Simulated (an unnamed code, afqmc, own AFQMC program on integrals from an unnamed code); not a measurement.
What PBE and CCSDT(Q) cost for MgS2

MgS2 has 3 atoms, and is taken here as neutral and with spin multiplicity 1. A run at the CCSDT(Q)/cc-pVDZ level (54 basis functions) finished in 97 s in the unnamed code, on 1 thread of an Arm Neoverse V2.

Neighbour distances: Mg–S 2.27 Å. The geometry need not be a minimum. Single points, run with the unnamed code.

Method          Basis                   Energy (hartree)  Correlation energy (hartree)  Wall time  Hardware                   Notes
BLYP            cc-pVDZ (54 functions)  −996.46777        –                             28 s       1 thread, Arm Neoverse V2  unrestricted
PBE             cc-pVDZ (54 functions)  −995.99186        –                             29 s       1 thread, Arm Neoverse V2  unrestricted
r²SCAN          cc-pVDZ (54 functions)  −996.38508        –                             2.2 min    1 thread, Arm Neoverse N1  unrestricted
HF              cc-pVDZ (54 functions)  −994.73012        –                             4.2 s      1 thread, Arm Neoverse V2  unrestricted
B3LYP           cc-pVDZ (54 functions)  −996.51949        –                             29 s       1 thread, Arm Neoverse V2  unrestricted
r²SCANh         cc-pVDZ (54 functions)  −996.38162        –                             53 s       1 thread, Arm Neoverse V2  unrestricted
ωB97M-V         cc-pVDZ (54 functions)  −996.41493        –                             1.8 min    1 thread, Arm Neoverse N1  unrestricted
B2PLYP          cc-pVDZ (54 functions)  −996.07743        –                             27 s       1 thread, Arm Neoverse V2  15 frozen orbitals; unrestricted
MP2             cc-pVDZ (54 functions)  −997.15801        −0.22744                      6.5 s      1 thread, Arm Neoverse V2  15 frozen orbitals; unrestricted; scalar-relativistic
RPA@PBE         cc-pVDZ (54 functions)  −995.12595        −0.42616                      43 s       1 thread, Arm Neoverse V2  15 frozen orbitals; unrestricted
SC-NEVPT2(6,6)  6-31G (39 functions)    −994.71153        –                             3.7 s      1 thread, Arm Neoverse V2  frozen core; no search from other starts; also forces
CCSD(T)         cc-pVDZ (54 functions)  −994.99856        −0.26844                      43 s       1 thread, Arm Neoverse V2  15 frozen orbitals; unrestricted; also forces
CCSDT(Q)        cc-pVDZ (54 functions)  −995.00016        −0.27003                      97 s       1 thread, Arm Neoverse V2  15 frozen orbitals; unrestricted

No ratio to PBE/cc-pVDZ is drawn for the higher levels, because of different hardware or settings or searches for a lower state. ⟨S²⟩ of the unrestricted determinant reaches 1.02, against 0.00 for a pure spin state. CCSDT(Q)/cc-pVDZ lies 1.60 millihartree below CCSD(T)/cc-pVDZ.

The geometry is the same as above. Single point, run with afqmc (an in-house AFQMC program). Settings: cc-pVDZ (54 functions); unrestricted; 14 correlated electrons; integrals made beforehand. AFQMC/HF (phaseless, with the HF trial state; statistical error 2.01 millihartree) result: energy −994.99553 hartree.

The CCSDT(Q)/cc-pVDZ run was launched with:
    dft run in.yaml --threads 1 --pin off --events-out ev --progress --plain --max-ram 2393MiB

Each time is the wall time of a single run on a host shared with other jobs, which makes it rough. The unnamed code was a development build of December 2026, and later builds may differ in speed. Unless noted, its times include a search for a lower state from other starts. The results hold for the settings shown, and need not be converged.
